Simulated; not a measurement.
# C6H3F4 at 7 levels of theory: results, times and hardware

C6H3F4 (SMILES FC1=C(F)[C+](F)C(F)C=C1) has 13 atoms, and is taken here with a charge of +1 and with spin multiplicity 1. A run at the B2PLYP/def2-TZVPP level took 29 s, on 4 threads of an Arm Neoverse N1. Every run below took under a minute.

Neighbour distances: C–F 1.28 to 1.34 Å, C–C 1.35 to 1.49 Å, C–H 1.08 to 1.12 Å. Single points, computed with an electronic-structure code. Settings: def2-TZVPP. Each run used 4 threads of an Arm Neoverse N1.

| Method | Energy (hartree) | Wall time | Notes |
| --- | --- | --- | --- |
| LDA | −625.10666 | 4.7 s |  |
| PBE-D4 | −629.07116 | 8.3 s |  |
| r²SCAN-D4 | −629.42718 | 16 s |  |
| B3LYP-D4 | −629.72739 | 12 s |  |
| PBE0-D4 | −629.07268 | 11 s |  |
| ωB97M-V | −629.53938 | 32 s |  |
| B2PLYP | −629.29895 | 29 s | 10 frozen orbitals |

At the same numerical settings on the same kind of machine, r²SCAN-D4 took about 1.9 times as long as PBE-D4, ωB97M-V about 3.8 times and B2PLYP about 3.5 times.

The B2PLYP run was launched with `dft run input.yaml --threads 4 --pin off --max-ram 10240MiB --backend cpu --events-out ev --progress --plain --runs-dir out`.

Times are wall-clock times, each measured once on a shared host, where other jobs can slow it. The program was a development build of December 2026, and later builds may differ in speed. Unless noted, its times include a search for a lower state from other starts. The results hold for the settings shown, and need not be converged.
